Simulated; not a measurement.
# CH3OZn at 6 levels of theory: results, times and hardware

CH3OZn has 6 atoms, and is taken here with a charge of −1 and with spin multiplicity 1. A run at the CCSD(T)/def2-TZVPPD level (195 basis functions) needed 88 s, on 2 threads of an Arm Neoverse V1.

Neighbour distances: Zn–O 1.85 Å, Zn–C 1.85 Å, O–H 0.96 Å, C–H 1.10 Å. Single points, computed with an electronic-structure code. Settings: def2-TZVPPD (195 functions). Hardware for each run: 2 threads of an Arm Neoverse V1.

| Method | Energy (hartree) | Correlation energy (hartree) | HOMO–LUMO gap (eV) | Wall time | Notes |
| --- | --- | --- | --- | --- | --- |
| PBE-D4 | −1894.17317 | – | – | 2.9 s |  |
| r²SCAN-D4 | −1894.49154 | – | – | 6.0 s |  |
| B3LYP-D4 | −1894.62915 | – | – | 3.7 s |  |
| PBE0-D4 | −1894.18429 | – | 2.71 | 3.7 s |  |
| ωB97M-V | −1894.41972 | – | – | 14 s |  |
| CCSD(T) | −1893.22961 | −0.96486 | – | 88 s | 11 frozen orbitals |

On like hardware and at like settings, r²SCAN-D4 took about 2.1 times as long as PBE-D4, ωB97M-V about 4.9 times and CCSD(T) about 31 times. The highest filled level lies above zero in at least one run, where the extra charge is then held only by the finite basis.

The CCSD(T) run was launched with `dft run in.yaml --threads 2 --pin off --events-out ev --progress --plain --max-ram 4352MiB`.

Times are wall-clock times, each measured once on a shared host, where other jobs can slow it. The program was a development build of December 2026, and later builds may differ in speed. Unless noted, its times include a search for a lower state from other starts. Results belong to these settings; their convergence is not shown here.
